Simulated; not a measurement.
# What HF and r²SCAN cost for CuSiHBrCl

CuSiHBrCl (SMILES Cl[Si+]([CuH-])Br) has 5 atoms, and is taken here as neutral and with spin multiplicity 1. A run at the r²SCAN-D4/def2-SVP level (104 basis functions) finished in 1.9 s, on 1 thread of an AMD EPYC 9R45 (Zen 5). Every run below took under ten seconds.

Neighbour distances: Si–Br 2.27 Å, Cu–Si 2.25 Å, Si–Cl 2.04 Å, Cu–H 1.54 Å. Single points, run with an electronic-structure code. Hardware for each run: 1 thread of an AMD EPYC 9R45 (Zen 5).

| Method | Basis | Energy (hartree) | HOMO–LUMO gap (eV) | Wall time | Notes |
| --- | --- | --- | --- | --- | --- |
| r²SCAN-D4 | def2-SVP (104 functions) | −4964.16887 | 1.41 | 1.9 s | no search from other starts |
| HF | STO-3G (55 functions) | −4905.79995 | – | 2.3 s |  |

No cost ratio is given, since the runs differ in settings.

The r²SCAN-D4/def2-SVP run was launched with `dft run input.yaml --threads 1 --pin off --max-ram 2610MiB --events-out events.jsonl --progress --plain --runs-dir runs`.

Times are wall-clock times, each measured once on a host shared with other jobs, which makes it rough. The program was a development build of December 2026, and later builds may differ in speed. Unless noted, its times include a search for a lower state from other starts. The results hold for the settings shown, and need not be converged.
